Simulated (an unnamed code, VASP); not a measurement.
How long does r²SCAN take for MgBe13?

The system is a periodic cell of composition MgBe13. A relaxation of cell and atoms at the r²SCAN level (28 atoms, 6×6×6 k mesh) finished in 2.9 min in the unnamed code, on 1 thread of an Arm Neoverse V1.

Starting cell: 28 atoms, space group Fm-3c, edges of 7.140 Å, angles of 60°, 9.19 Å³ per atom. Relaxations of cell and atoms, computed with the unnamed code. Settings: a 6×6×6 k mesh; no spin polarisation. Each run used 1 thread of an Arm Neoverse V1.

Method  Basis        Relaxed volume (Å³/atom)  Gap (eV)  Wall time
PBE     PAW, 420 eV  9.17                      none      83 s
r²SCAN  PAW, 500 eV  9.16                      none      2.9 min

No cost ratio is given, since the runs differ in settings.

Cell: 28 atoms, space group Fm-3c, edges of 7.140 Å, angles of 60°, 9.19 Å³ per atom. Single points with forces, stress and field gradients, computed with VASP 6.6.1. Settings: a 6×6×6 k mesh; no spin polarisation. Each one ran with one NVIDIA H100 GPU and 1 MPI rank on an AMD EPYC 7R13 (Zen 3).

Method  Basis                 Gap (eV)  Pressure (GPa)  Largest force (eV/Å)
PBE     PAW (Be, Mg), 520 eV  none      −0.2            0.002
r²SCAN  PAW (Be, Mg), 580 eV  none      −0.2            0.021

The r²SCAN (unnamed code) run was launched with:
    dft run input.yaml --threads 1 --pin off --max-ram 2560MiB --backend cpu --events-out ev --progress --plain --runs-dir out

Times are wall-clock times, each measured once on a shared host, where other jobs can slow it. The times of the unnamed code are those of a development build of December 2026. The results hold for the settings shown, and need not be converged.
